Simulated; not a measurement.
# C4H5F3O2 at 2 levels of theory: results, times and hardware

C4H5F3O2 (SMILES OC1COC1C(F)(F)F) has 14 atoms, and is taken here as neutral and with spin multiplicity 3, which need not be its ground state. A run at the PBE0/def2-SVPD level (235 basis functions) took 1.9 min, on 2 threads of an AMD EPYC (Zen 3).

Neighbour distances include: C–F 1.34 to 1.35 Å, C–O 1.39 to 1.44 Å, C–C 1.51 to 1.55 Å, O–H 0.97 Å. Single point, run with an electronic-structure code. Settings: def2-SVPD (235 functions); unrestricted. PBE0 took 1.9 min on 2 threads of an AMD EPYC (Zen 3). Result: energy −604.10114 hartree.

Another geometry was used too. Neighbour distances include: C–F 1.33 to 1.35 Å, C–O 1.39 to 1.43 Å, C–C 1.52 to 1.55 Å, O–H 0.96 Å. Single point, computed with an electronic-structure code. Settings: def2-SVP (151 functions); unrestricted; no search from other starts. r²SCAN-D4 took 27 s on 2 threads of an AMD EPYC (Zen 3). Result: energy −604.38018 hartree.

The PBE0/def2-SVPD run was launched with `dft run input.yaml --threads 2 --pin off --max-ram 5220MiB --events-out events.jsonl --progress --plain --runs-dir runs`.

Times are wall-clock times, each measured once on a shared host, where other jobs can slow it. The program was a development build of December 2026, and later builds may differ in speed. Unless noted, its times include a search for a lower state from other starts. The results hold for the settings shown, and need not be converged.
